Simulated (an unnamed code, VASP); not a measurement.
# Timings for AlOBr: PBE and r²SCAN

The system is a crystal of composition AlOBr. A run at the r²SCAN level (6 atoms, 7×7×3 k mesh) needed 4.9 min in VASP, with 1 MPI rank on an AMD EPYC 7R13 (Zen 3).

Starting cell: 6 atoms, space group Pmmn, edges of 3.765, 3.754 and 7.976 Å, angles of 90°, 18.79 Å³ per atom. Relaxation of the atoms, computed with the unnamed code. Further output: DOS, Bader charges, populations and fields on a grid. Settings: plane waves to 420 eV with fully relativistic PAW; a 6×6×4 k mesh; noncollinear spin; started from an earlier run. PBE+SOC result: gap 2.70 eV.

Another cell: 6 atoms, space group Pmmn, edges of 3.615, 3.288 and 8.585 Å, angles of 90°, 17.00 Å³ per atom. Single point with forces and stress, computed with VASP 6.6.1. Settings: plane waves to 660 eV with PAW (Al, Br, O); a 7×7×3 k mesh; no spin polarisation. r²SCAN took 4.9 min with 1 MPI rank on an AMD EPYC 7R13 (Zen 3). Result: gap 4.88 eV, pressure −0.4 GPa, largest force 0.026 eV/Å.

The time of r²SCAN includes a first step with PBE, which took 63 s.

Each step of the r²SCAN run was launched with `mpirun -np 1 vasp_std > vasp.out`.

Each time is the wall time of a single run on a shared host, where other jobs can slow it. The unnamed code was a development build of December 2026. Gaps are read on the k mesh, which can miss the band edges. Results belong to these settings; their convergence is not shown here.
